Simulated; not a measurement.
# Timings for Ru2Pt: PBE and PBE0

Ru2Pt has 3 atoms, and is taken here with a charge of −1 and with spin multiplicity 2. A run at the PBE0-D4/def2-TZVPD level (123 basis functions) took 4.3 min, on 4 threads of an Arm Neoverse V2.

Neighbour distances: Ru–Pt 2.50 Å, Ru–Ru 2.06 Å. Single points, computed with an electronic-structure code. Settings: def2-TZVPD (123 functions); unrestricted; core potential. Each run used 4 threads of an Arm Neoverse V2.

| Method | Energy (hartree) | Wall time | Notes |
| --- | --- | --- | --- |
| PBE-D4 | −309.25004 | 16 s | no search from other starts; started from an earlier run |
| PBE0-D4 | −309.05685 | 4.3 min |  |

No ratio is drawn from the two times, since the runs differ in settings. The highest filled level lies above zero in at least one run, where the extra charge is then held only by the finite basis. ⟨S²⟩ of the unrestricted determinant reaches 2.84, against 0.75 for a pure spin state.

The PBE0-D4 run was launched with `dft run in.yaml --threads 4 --pin off --events-out ev --progress --plain --max-ram 3916MiB`.

Times are wall-clock times, each measured once on a host shared with other jobs, which makes it rough. The times of the program are those of a development build of December 2026. Unless noted, its times include a search for a lower state from other starts. The results hold for the settings shown, and need not be converged.
